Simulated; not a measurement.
What PBEsol and HSE06 cost for Mg13Cd3O16

The system is a periodic cell of composition Mg13Cd3O16. A run at the HSE06+SOC level (128 atoms, 1×1×1 k mesh) needed 9.4 min, on one NVIDIA GB300 GPU and 8 threads of an Arm Neoverse V2.

Cell: 128 atoms, space group P1, edges of 12.233 Å, angles of 60°, 10.11 Å³ per atom. Single point with forces, populations and analysis of states, run with an electronic-structure code. Settings: plane waves to 420 eV with PAW; a 1×1×1 k mesh; noncollinear spin. HSE06+SOC took 9.4 min on one NVIDIA GB300 GPU and 8 threads of an Arm Neoverse V2. Result: gap 4.15 eV, largest force 0.139 eV/Å.

Starting cell: 128 atoms, space group P1, edges of 12.176 Å, angles of 60°, 9.97 Å³ per atom. Relaxation of the atoms and part of the cell, computed with an electronic-structure code. Further output: populations. Settings: plane waves to 420 eV with PAW; a 1×1×1 shifted k mesh; no spin polarisation. PBEsol took 11 s on one NVIDIA GB300 GPU and 8 threads of an Arm Neoverse V2. Result: relaxed volume 10.11 Å³/atom, gap 3.29 eV.

The HSE06+SOC run was launched with:
    dft run in.yaml --threads 8 --pin off --max-ram 118750MiB --runs-dir r --events-out ev --progress --plain --backend cuda --devices 0,

Each time is the wall time of a single run on a shared host, where other jobs can slow it. Other jobs may have used the GPU too. The program was a development build of December 2026, and later builds may differ in speed. With spin, its times can include a search for a lower state. Gaps are read on the k mesh, which can miss the band edges. Results belong to these settings; their convergence is not shown here.
